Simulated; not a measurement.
# What PBE and RPA@PBE cost for Li3Al

Li3Al has 4 atoms, and is taken here with a charge of −1 and with spin multiplicity 4, which need not be its ground state. A run at the RPA@PBE/def2-TZVPD level (94 basis functions) finished in 1.4 s, on 4 threads of an Arm Neoverse V1, building on an earlier run.

Neighbour distances: Li–Al 2.77 to 2.78 Å, Li–Li 2.88 to 2.89 Å. Single points, computed with an electronic-structure code. Settings: unrestricted; no search from other starts. Each run used 4 threads of an Arm Neoverse V1.

| Method | Basis | Energy (hartree) | Correlation energy (hartree) | Wall time | Notes |
| --- | --- | --- | --- | --- | --- |
| BLYP-D4 | def2-TZVPD (94 functions) | −264.96096 | – | 1.4 s | started from an earlier run |
| PBE-D4 | def2-TZVPD (94 functions) | −264.77550 | – | 1.1 s | started from an earlier run |
| r²SCAN-D4 | def2-TZVPD (94 functions) | −264.93030 | – | 5.0 s | started from an earlier run |
| HF | STO-3G (24 functions) | −260.92213 | – | 0.10 s |  |
| LC-ωPBE | def2-TZVPD (94 functions) | −264.82468 | – | 3.0 s | started from an earlier run |
| ωB97M-V | def2-TZVPD (94 functions) | −264.90730 | – | 11 s | started from an earlier run |
| ωB97X-V | def2-TZVPD (94 functions) | −264.88429 | – | 10 s | started from an earlier run |
| B2PLYP | def2-TZVPD (94 functions) | −264.81758 | – | 2.2 s | 5 frozen orbitals; started from an earlier run |
| MP2 | def2-TZVPD (94 functions) | −264.41957 | −0.17659 | 0.55 s | 5 frozen orbitals; started from an earlier run |
| RPA@PBE | def2-TZVPD (94 functions) | −264.64052 | −0.42377 | 1.4 s | 5 frozen orbitals; started from an earlier run |

No ratio to PBE-D4/def2-TZVPD is drawn for the higher levels, because of a start from an earlier run. The highest filled level lies above zero in at least one run, where the extra charge is then held only by the finite basis. ⟨S²⟩ of the unrestricted determinant reaches 4.29, against 3.75 for a pure spin state.

The RPA@PBE/def2-TZVPD run was launched with `dft run in.yaml --threads 4 --pin off --events-out ev --progress --plain --max-ram 3916MiB`.

Each time is the wall time of a single run on a host shared with other jobs, which makes it rough. The times of the program are those of a development build of December 2026. The results hold for the settings shown, and need not be converged.
